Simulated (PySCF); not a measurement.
# The cost of calculations on C5H8F2Se

C5H8F2Se (SMILES CC(=[Se])C(C)C(F)F) has 16 atoms, and is taken here as neutral and with spin multiplicity 1. An NMR calculation at the PBE0/pcSseg-1 level (200 basis functions) finished in 62 s in PySCF, on 1 thread of an Arm Neoverse N1.

Neighbour distances: C–Se 1.77 Å, C–F 1.35 Å, C–C 1.48 to 1.54 Å, C–H 1.09 to 1.10 Å. NMR calculations with field gradients and a triplet excitation, computed with PySCF 2.14.0 (with in-house routines). Settings: pcSseg-1 (200 functions); density fitting. Each run used 1 thread of an Arm Neoverse N1.
- HCTH407: 77 s; mean C shielding 76.3 ppm, mean H shielding 28.47 ppm, HOMO–LUMO gap 1.81 eV
- PBE0: 62 s; mean C shielding 75.3 ppm, mean H shielding 28.53 ppm, HOMO–LUMO gap 3.79 eV

No cost ratio is given, since the runs differ in settings.

Each time is the wall time of a single run on a shared host, where other jobs can slow it. Results belong to these settings; their convergence is not shown here.
